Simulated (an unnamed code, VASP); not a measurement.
# MoSb at 2 levels of theory: results, times and hardware

The system is a crystal of composition MoSb. A relaxation of cell and atoms at the r²SCAN level (2 atoms, 16×16×16 k mesh) needed 56 s in the unnamed code, on 1 thread of an Arm Neoverse V2.

Starting cell: 2 atoms, space group Pm-3m, edges of 3.304 Å, angles of 90°, 18.04 Å³ per atom. Relaxation of cell and atoms, computed with the unnamed code. Settings: plane waves to 500 eV with PAW; a 16×16×16 k mesh; no spin polarisation. r²SCAN took 56 s on 1 thread of an Arm Neoverse V2. Result: relaxed volume 18.01 Å³/atom, no gap.

Starting cell: 2 atoms, space group Pm-3m, edges of 3.232 Å, angles of 90°, 16.88 Å³ per atom. Relaxation of cell and atoms, computed with VASP 6.6.1. Settings: plane waves to 600 eV with PAW (Mo_sv, Sb); a 13×13×13 k mesh; no spin polarisation; LDA with 1 MPI rank on an AMD EPYC 7R13 (Zen 3). Result: relaxed volume 17.43 Å³/atom, no gap.

The r²SCAN run was launched with `dft run input.yaml --threads 1 --pin off --max-ram 2560MiB --backend cpu --events-out ev --progress --plain --runs-dir out`.

Times are wall-clock times, each measured once on a host shared with other jobs, which makes it rough. The times of the unnamed code are those of a development build of December 2026. The results hold for the settings shown, and need not be converged.
